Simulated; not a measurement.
# Timings for ScN3H6: HF and r²SCAN

ScN3H6 has 10 atoms, and is taken here as neutral and with spin multiplicity 1. A run at the r²SCAN-D4/def2-SVP level (103 basis functions) finished in 1.1 s, on 2 threads of an Intel Xeon 6975P-C (Granite Rapids).

Neighbour distances: Sc–N 2.08 to 2.41 Å, N–N 1.47 Å, Sc–H 1.77 to 1.78 Å, N–H 1.02 to 1.04 Å. Single points, computed with an electronic-structure code. Each one ran with 2 threads of an Intel Xeon 6975P-C (Granite Rapids).

| Method | Basis | Energy (hartree) | HOMO–LUMO gap (eV) | Wall time | Notes |
| --- | --- | --- | --- | --- | --- |
| r²SCAN-D4 | def2-SVP (103 functions) | −928.13810 | 2.92 | 1.1 s | no search from other starts |
| HF | STO-3G (39 functions) | −916.83695 | – | 0.18 s |  |

No cost ratio is given, since the runs differ in settings.

The r²SCAN-D4/def2-SVP run was launched with `dft run input.yaml --threads 2 --pin off --max-ram 5220MiB --events-out events.jsonl --progress --plain --runs-dir runs`.

Times are wall-clock times, each measured once on a host shared with other jobs, which makes it rough. The times of the program are those of a development build of December 2026. Unless noted, its times include a search for a lower state from other starts. Results belong to these settings; their convergence is not shown here.
